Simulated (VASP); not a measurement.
# Timings for CoAl32O48: PBE and r²SCAN

The system is a supercell of composition CoAl32O48 with a charge of +1 per cell. A run at the r²SCAN level (81 atoms, 1×1×1 k mesh) needed 9.8 min in VASP, on one NVIDIA H100 GPU and 1 MPI rank on an AMD EPYC 7R13 (Zen 3).

Cell: 81 atoms, edges of 10.361 Å, angles of 55.3°, 8.65 Å³ per atom. Single points with forces, stress and populations, computed with VASP 6.6.1. Settings: a 1×1×1 k mesh; spin-polarised; total moment held. Each run used one NVIDIA H100 GPU and 1 MPI rank on an AMD EPYC 7R13 (Zen 3).
- PBE (plane waves to 520 eV with PAW (Al, Co, O)): 2.0 min; largest force 0.012 eV/Å, net moment 2.00 μB
- r²SCAN (plane waves to 580 eV with PAW (Al, Co, O)): 9.8 min; largest force 0.115 eV/Å, net moment 2.00 μB

No cost ratio is given, since the runs differ in settings. The time of r²SCAN includes a first step with PBE, which took 3.5 min. A busy host probably lengthened the run of r²SCAN.

Each step of the r²SCAN run was launched with `mpirun -np 1 vasp_gam > vasp.out`.

Times are wall-clock times, each measured once on a shared host, where other jobs can slow it. Other jobs may have used the GPU too. The 1×1×1 mesh is coarse, and a denser one would cost more. Results belong to these settings; their convergence is not shown here.
